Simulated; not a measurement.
AlSi3HCl at 2 levels of theory: results, times and hardware

AlSi3HCl (SMILES [Si][Al]([Cl])[Si][SiH]) has 6 atoms, and is taken here as neutral and with spin multiplicity 2. A run at the r²SCAN-D4/def2-SVP level (95 basis functions) finished in 14 s, on 2 threads of an Arm Neoverse V2. Every run below took under a minute.

Neighbour distances: Al–Cl 2.17 Å, Si–Si 2.23 Å, Al–Si 2.37 to 2.43 Å, Si–H 1.52 Å. Single points, run with an electronic-structure code. Settings: unrestricted. Each one ran with 2 threads of an Arm Neoverse V2.

Method     Basis                    Energy (hartree)  Wall time  Notes
r²SCAN-D4  def2-SVP (95 functions)  −1570.95860       14 s       no search from other starts
HF         STO-3G (46 functions)    −1550.81969       5.7 s

No ratio is drawn from the two times, since the runs differ in settings. ⟨S²⟩ of the unrestricted determinant reaches 1.83, against 0.75 for a pure spin state.

The r²SCAN-D4/def2-SVP run was launched with:
    dft run input.yaml --threads 2 --pin off --max-ram 4350MiB --events-out events.jsonl --progress --plain --runs-dir runs

Times are wall-clock times, each measured once on a host shared with other jobs, which makes it rough. The times of the program are those of a development build of December 2026. Unless noted, its times include a search for a lower state from other starts. The results hold for the settings shown, and need not be converged.
